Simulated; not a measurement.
# What r²SCAN and HSE06 cost for Cd16Si16AsP31

The system is a supercell of composition Cd16Si16AsP31 with a charge of −1 per cell. A run at the HSE06 level (64 atoms, 1×1×1 shifted k mesh) finished in 38 s, on one NVIDIA GB200 GPU and 8 threads of an Arm Neoverse V2. Every run below took under a minute.

Cell: 64 atoms, edges of 11.289, 11.289 and 10.501 Å, angles of 90°, 20.91 Å³ per atom. Single points with forces, populations and analysis of states, computed with an electronic-structure code. Settings: a 1×1×1 shifted k mesh; spin-polarised; symmetry off. Each one ran with one NVIDIA GB200 GPU and 8 threads of an Arm Neoverse V2.
- r²SCAN (plane waves to 500 eV with PAW): 6.9 s; gap 0.08 eV, largest force 0.206 eV/Å, net moment 0.97 μB
- HSE06 (plane waves to 420 eV with PAW): 38 s; largest force 0.246 eV/Å

No cost ratio is given, since the runs differ in settings. At one k point in this cell, the results of HSE06 may be off.

The HSE06 run was launched with `dft run in.yaml --threads 8 --pin off --max-ram 118750MiB --runs-dir r --events-out ev --progress --plain --backend cuda --devices 0, --max-vram 170GiB`.

Each time is the wall time of a single run on a shared host, where other jobs can slow it. Other jobs may have used the GPU too. The times of the program are those of a development build of December 2026. With spin, its times can include a search for a lower state. Gaps lie between the cell's highest filled and lowest empty level on the k mesh. Results belong to these settings; their convergence is not shown here.
